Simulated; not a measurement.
# AlSnNH4: results and run times by method

AlSnNH4 has 7 atoms, and is taken here as neutral and with spin multiplicity 3, which need not be its ground state. A run at the r²SCAN-D4/def2-SVP level (78 basis functions) took 7.5 s, on 1 thread of an Intel Xeon at 2.5 GHz (Skylake/Cascade Lake).

Neighbour distances include: Al–Sn 2.63 Å, Al–N 1.78 Å, Sn–H 2.09 Å, Al–H 1.56 to 1.80 Å. Single points, run with an electronic-structure code. Settings: unrestricted. Hardware for each run: 1 thread of an Intel Xeon at 2.5 GHz (Skylake/Cascade Lake).
- r²SCAN-D4 (def2-SVP, 78 functions; no search from other starts; core potential): 7.5 s; energy −513.77661 hartree
- HF (STO-3G, 45 functions): 2.8 s; energy −6258.29947 hartree

No cost ratio is given, since the runs differ in settings.

The r²SCAN-D4/def2-SVP run was launched with `dft run input.yaml --threads 1 --pin off --max-ram 2610MiB --events-out events.jsonl --progress --plain --runs-dir runs`.

Each time is the wall time of a single run on a shared host, where other jobs can slow it. The program was a development build of December 2026, and later builds may differ in speed. Unless noted, its times include a search for a lower state from other starts. Results belong to these settings; their convergence is not shown here.
